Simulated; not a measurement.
# Timings for C10H15Cl3Hf: PBE, PBE0 and more

C10H15Cl3Hf has 29 atoms, and is taken here as neutral and with spin multiplicity 3, which need not be its ground state. A run at the PBE0-D4/def2-SVP level (301 basis functions) took 96 s, on 4 threads of an Arm Neoverse V1. Every run below took under five minutes.

Neighbour distances: Hf–Cl 2.38 Å, Hf–C 2.49 to 2.51 Å, C–C 1.44 to 1.50 Å, C–H 1.11 Å. Single points, run with an electronic-structure code. Settings: def2-SVP (301 functions); unrestricted; no search from other starts; core potential. Each one ran with 4 threads of an Arm Neoverse V1.

| Method | Energy (hartree) | Wall time | Notes |
| --- | --- | --- | --- |
| PBE-D4 | −1817.13550 | 2.2 min | started from an earlier run |
| r²SCAN-D4 | −1817.89634 | 2.3 min | started from an earlier run |
| PBE0-D4 | −1817.27673 | 96 s |  |

No ratio to PBE-D4 is drawn for r²SCAN-D4 or PBE0-D4, because of different settings or a start from an earlier run.

The PBE0-D4 run was launched with `dft run in.yaml --threads 4 --pin off --events-out ev --progress --plain --max-ram 6963MiB`.

Each time is the wall time of a single run on a shared host, where other jobs can slow it. The times of the program are those of a development build of December 2026. The results hold for the settings shown, and need not be converged.
